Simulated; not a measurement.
# Li5Te2: results and run times by method

Li5Te2 has 7 atoms, and is taken here with a charge of +1 and with spin multiplicity 1. A run at the CCSD(T)/def2-TZVP level (170 basis functions) finished in 75 s, on 4 threads of an Arm Neoverse V2, building on an earlier run. Every run below took under five minutes.

Neighbour distances: Te–Te 2.83 Å, Li–Te 2.66 to 2.95 Å, Li–Li 2.95 to 3.06 Å. Single points, run with an electronic-structure code. Settings: def2-TZVP (170 functions); no search from other starts; core potential; started from an earlier run. Each one ran with 4 threads of an Arm Neoverse V2.
- PBE-D4 (also forces): 2.0 s; energy −573.53768 hartree, HOMO–LUMO gap 1.03 eV
- B97M-V: 7.5 s; energy −573.74932 hartree, HOMO–LUMO gap 1.14 eV
- r²SCAN-D4: 3.2 s; energy −573.84809 hartree, HOMO–LUMO gap 1.15 eV
- PBE0-D4: 2.3 s; energy −573.59808 hartree, HOMO–LUMO gap 2.36 eV
- PBE-QIDH (8 frozen orbitals): 4.7 s; energy −573.28216 hartree
- CCSD(T) (8 frozen orbitals): 75 s; energy −572.40480 hartree, correlation energy −1.11813 hartree

No ratio to PBE-D4 is drawn for the higher levels, since the runs differ in settings.

The CCSD(T) run was launched with `dft run in.yaml --threads 4 --pin off --events-out ev --progress --plain --max-ram 3916MiB`.

Times are wall-clock times, each measured once on a shared host, where other jobs can slow it. The program was a development build of December 2026, and later builds may differ in speed. Results belong to these settings; their convergence is not shown here.
